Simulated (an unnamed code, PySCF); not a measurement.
# C5H6F3P at 3 levels of theory: results, times and hardware

C5H6F3P (SMILES CC#CP(C)C(F)(F)F) has 15 atoms, and is taken here as neutral and with spin multiplicity 1.

Neighbour distances: C–P 1.76 to 1.89 Å, C–F 1.34 Å, C–C 1.21 to 1.44 Å, C–H 1.09 Å. Single points, run with the unnamed code. Hardware for each run: 4 threads of an Arm Neoverse V2.

| Method | Basis | Energy (hartree) | Wall time | Notes |
| --- | --- | --- | --- | --- |
| r²SCAN-D4 | def2-SVP (160 functions) | −834.22506 | 1.9 s | no search from other starts |
| HF | STO-3G (55 functions) | −821.51205 | 0.22 s |  |

No cost ratio is given, since the runs differ in settings.

Another geometry was used too. Neighbour distances: C–P 1.76 to 1.90 Å, C–F 1.34 Å, C–C 1.21 to 1.44 Å, C–H 1.09 Å. TDDFT calculation with polarisability and fields on a grid, run with PySCF 2.14.0 (with in-house routines). Settings: def2-SVPD (241 functions); density fitting; PBE0 (6 singlets and 2 triplets) on 1 thread of an AMD EPYC 9R14 (Zen 4). Result: lowest singlet excitation 5.32 eV, HOMO–LUMO gap 6.83 eV.

The r²SCAN-D4/def2-SVP run was launched with `dft run input.yaml --threads 4 --pin off --max-ram 7830MiB --events-out events.jsonl --progress --plain --runs-dir runs`.

Times are wall-clock times, each measured once on a host shared with other jobs, which makes it rough. The unnamed code was a development build of December 2026, and later builds may differ in speed. Unless noted, its times include a search for a lower state from other starts. Results belong to these settings; their convergence is not shown here.
